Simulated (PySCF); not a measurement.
# Timings for DyH4O2: BLYP, B3LYP and more

DyH4O2 has 7 atoms, and is taken here with a charge of +2 and with spin multiplicity 1. A run at the B3LYP level (79 basis functions) needed 4.5 s in PySCF, on 2 threads of an Arm Neoverse V1, building on an earlier run. Every run below took under ten seconds.

Neighbour distances: Dy–O 2.44 Å, O–H 0.99 Å. Single points with forces, run with PySCF 2.14.0. Settings: Dy lcecp-0-SVP with ECP56, O def2-SVP, H def2-SVP (79 functions); density fitting; 10 f electrons in the core, outside the multiplicity; started from an earlier run. Each one ran with 2 threads of an Arm Neoverse V1.
- BLYP: 4.1 s; energy −183.10216 hartree, HOMO–LUMO gap 5.55 eV
- TPSS: 6.0 s; energy −183.17673 hartree, HOMO–LUMO gap 6.11 eV
- B3LYP: 4.5 s; energy −183.17504 hartree, HOMO–LUMO gap 7.71 eV
- PBE0: 4.8 s; energy −182.99262 hartree, HOMO–LUMO gap 8.45 eV

No ratio to BLYP is drawn for TPSS, B3LYP or PBE0, because of a start from an earlier run.

The B3LYP run was launched with `OMP_NUM_THREADS=2 python run.py`.

Times are wall-clock times, each measured once on a shared host, where other jobs can slow it. The results hold for the settings shown, and need not be converged.
